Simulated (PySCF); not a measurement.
# C2FO4Si: results and run times by method

C2FO4Si (SMILES O=c1o[si-](F)oc1=O) has 8 atoms, and is taken here with a charge of −1 and with spin multiplicity 1. A run at the B3LYP-D3(BJ)/def2-TZVP level (254 basis functions) took 38 s in PySCF, on 1 thread of an Intel Xeon at 2.5 GHz. Every run below took under a minute.

Neighbour distances: Si–F 1.67 Å, Si–O 1.81 Å, C–O 1.21 to 1.31 Å, C–C 1.55 Å. NMR calculation, computed with PySCF 2.14.0 (with in-house routines). Settings: pcSseg-1 (143 functions); density fitting. PBE0 took 31 s on 1 thread of an Intel Xeon at 2.5 GHz. Result: mean C shielding 21.6 ppm, HOMO–LUMO gap 5.14 eV.

The geometry is the same as above. Single point, computed with PySCF 2.14.0 (with in-house routines). Settings: def2-TZVP (254 functions); density fitting; continuum solvent, water. B3LYP-D3(BJ) took 38 s on 1 thread of an Intel Xeon at 2.5 GHz. Result: energy −766.99770 hartree, HOMO–LUMO gap 4.49 eV.

Each time is the wall time of a single run on a host shared with other jobs, which makes it rough. The results hold for the settings shown, and need not be converged.
